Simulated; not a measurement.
# BC3NH12: results and run times by method

The system is a crystal of composition BC3NH12. A relaxation of cell and atoms at the r²SCAN level (17 atoms, 6×6×6 k mesh) took 32 s, on 4 threads of an Intel Xeon Platinum 8375C (Ice Lake). Every run below took under a minute.

Starting cell: 17 atoms, space group R3m, edges of 5.541 Å, angles of 108.6°, 7.95 Å³ per atom. Relaxations of cell and atoms, computed with an electronic-structure code. Settings: a 6×6×6 k mesh; no spin polarisation. Each run used 4 threads of an Intel Xeon Platinum 8375C (Ice Lake).

| Method | Basis | Relaxed volume (Å³/atom) | Gap (eV) | Wall time |
| --- | --- | --- | --- | --- |
| LDA | PAW, 420 eV | 6.98 | 6.12 | 25 s |
| PBE | PAW, 420 eV | 9.64 | 5.80 | 53 s |
| r²SCAN | PAW, 500 eV | 8.17 | 6.84 | 32 s |

No ratio to PBE is drawn for r²SCAN, since the runs differ in settings.

The r²SCAN run was launched with `dft run input.yaml --threads 4 --pin off --max-ram 10240MiB --backend cpu --events-out ev --progress --plain --runs-dir out`.

Each time is the wall time of a single run on a shared host, where other jobs can slow it. The program was a development build of December 2026, and later builds may differ in speed. Gaps are read on the k mesh, which can miss the band edges. The results hold for the settings shown, and need not be converged.
